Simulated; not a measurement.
How long does r²SCAN take for GaAlSiH4?

GaAlSiH4 has 7 atoms, and is taken here as neutral and with spin multiplicity 1. A run at the r²SCAN-D4/def2-SVP level (88 basis functions) took 5.1 s, on 1 thread of an Arm Neoverse N1. Every run below took under ten seconds.

Neighbour distances: Ga–Al 2.72 Å, Al–Si 2.36 Å, Si–H 1.53 Å, Al–H 1.67 to 1.69 Å. No bond of normal length joins GaAlSiH3 and H, which come within 1.95 Å. Single points, run with an electronic-structure code. Each run used 1 thread of an Arm Neoverse N1.

Method     Basis                    Energy (hartree)  HOMO–LUMO gap (eV)  Wall time  Notes
r²SCAN-D4  def2-SVP (88 functions)  −2458.59257       1.28                5.1 s      no search from other starts
HF         STO-3G (40 functions)    −2427.55765       –                   2.3 s

No ratio is drawn from the two times, since the runs differ in settings.

The r²SCAN-D4/def2-SVP run was launched with:
    dft run input.yaml --threads 1 --pin off --max-ram 2610MiB --events-out events.jsonl --progress --plain --runs-dir runs

Each time is the wall time of a single run on a shared host, where other jobs can slow it. The times of the program are those of a development build of December 2026. Unless noted, its times include a search for a lower state from other starts. Results belong to these settings; their convergence is not shown here.
